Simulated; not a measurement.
# Timings for HgBSn2N3: PBE and r²SCAN

The system is a crystal of composition HgBSn2N3. A run at the r²SCAN level (7 atoms, 10×6×6 k mesh) needed 78 s, on 1 thread of an Arm Neoverse V1.

Cell: 7 atoms, space group Amm2, edges of 3.324, 5.682 and 5.682 Å, angles of 71.7°, 90° and 90°, 14.55 Å³ per atom. Single points with forces and stress, run with an electronic-structure code. Settings: a 10×6×6 k mesh; no spin polarisation. Hardware for each run: 1 thread of an Arm Neoverse V1.
- PBE (plane waves to 420 eV with PAW; also bands on a path, DOS, Bader charges, populations and fields on a grid): 3.8 min; no gap, pressure 0.0 GPa, largest force 0.008 eV/Å
- r²SCAN (plane waves to 500 eV with PAW): 78 s; no gap, pressure −3.4 GPa, largest force 0.163 eV/Å

No cost ratio is given, since the runs differ in settings.

The r²SCAN run was launched with `dft run input.yaml --threads 1 --pin off --max-ram 2560MiB --backend cpu --events-out ev --progress --plain --runs-dir out`.

Times are wall-clock times, each measured once on a shared host, where other jobs can slow it. The program was a development build of December 2026, and later builds may differ in speed. Results belong to these settings; their convergence is not shown here.
